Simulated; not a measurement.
# CH8Si3: results and run times by method

CH8Si3 (SMILES [SiH3]C=[SiH][SiH3]) has 12 atoms, and is taken here as neutral and with spin multiplicity 1. A run at the r²SCAN-D4/def2-SVP level (108 basis functions) took 2.2 s, on 2 threads of an Arm Neoverse V2. Every run below took under ten seconds.

Neighbour distances: Si–Si 2.29 Å, Si–C 1.77 to 1.87 Å, Si–H 1.46 to 1.48 Å, C–H 1.08 Å. Single points, computed with an electronic-structure code. Hardware for each run: 2 threads of an Arm Neoverse V2.

| Method | Basis | Energy (hartree) | Wall time | Notes |
| --- | --- | --- | --- | --- |
| r²SCAN-D4 | def2-SVP (108 functions) | −910.92210 | 2.2 s | no search from other starts |
| HF | STO-3G (40 functions) | −898.79041 | 0.70 s |  |

No ratio is drawn from the two times, since the runs differ in settings.

The r²SCAN-D4/def2-SVP run was launched with `dft run input.yaml --threads 2 --pin off --max-ram 4350MiB --events-out events.jsonl --progress --plain --runs-dir runs`.

Times are wall-clock times, each measured once on a host shared with other jobs, which makes it rough. The times of the program are those of a development build of December 2026. Unless noted, its times include a search for a lower state from other starts. Results belong to these settings; their convergence is not shown here.
